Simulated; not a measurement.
# AlGeNH5OF: results and run times by method

AlGeNH5OF has 10 atoms, and is taken here as neutral and with spin multiplicity 1. A run at the r²SCAN-D4/def2-SVP level (117 basis functions) needed 2.6 s, on 2 threads of an Arm Neoverse V1. Every run below took under ten seconds.

Neighbour distances include: Ge–O 1.76 Å, Ge–N 1.88 Å, Al–F 1.66 Å, Al–N 1.80 Å. No bond of normal length joins AlGeNH3OF, H and H, which come within 0.83 Å. Single points, computed with an electronic-structure code. Each one ran with 2 threads of an Arm Neoverse V1.
- r²SCAN-D4 (def2-SVP, 117 functions; no search from other starts): 2.6 s; energy −2551.70106 hartree
- HF (STO-3G, 47 functions): 0.26 s; energy −2519.31479 hartree

No ratio is drawn from the two times, since the runs differ in settings.

The r²SCAN-D4/def2-SVP run was launched with `dft run input.yaml --threads 2 --pin off --max-ram 4350MiB --events-out events.jsonl --progress --plain --runs-dir runs`.

Times are wall-clock times, each measured once on a host shared with other jobs, which makes it rough. The times of the program are those of a development build of December 2026. Unless noted, its times include a search for a lower state from other starts. The results hold for the settings shown, and need not be converged.
